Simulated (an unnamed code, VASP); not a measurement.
What r²SCAN cost for NaScTe2

The system is a crystal of composition NaScTe2. A relaxation of cell and atoms at the r²SCAN+rVV10 level (8 atoms, 6×4×4 k mesh) needed 3.6 min in the unnamed code, on 4 threads of an Arm Neoverse N1.

Starting cell: 8 atoms, space group Pmmn, edges of 4.136, 5.955 and 9.124 Å, angles of 90°, 28.09 Å³ per atom. Relaxation of cell and atoms, computed with the unnamed code. Further output: fields on a grid. Settings: plane waves to 500 eV with PAW; a 6×4×4 k mesh; no spin polarisation. r²SCAN+rVV10 took 3.6 min on 4 threads of an Arm Neoverse N1. Result: relaxed volume 28.46 Å³/atom, gap 0.88 eV.

The cell is the same as at the start above. Single point with forces and stress, run with VASP 6.6.1. Settings: plane waves to 520 eV with PAW (Na_pv, Sc_sv, Te); a 6×4×2 k mesh; no spin polarisation. PBEsol result: gap 0.44 eV, pressure 0.1 GPa, largest force 0.015 eV/Å.

The r²SCAN+rVV10 run was launched with:
    dft run input.yaml --threads 4 --pin off --max-ram 4608MiB --backend cpu --events-out ev --progress --plain --runs-dir out

Each time is the wall time of a single run on a host shared with other jobs, which makes it rough. The unnamed code was a development build of December 2026, and later builds may differ in speed. Gaps are read on the k mesh, which can miss the band edges. The results hold for the settings shown, and need not be converged.
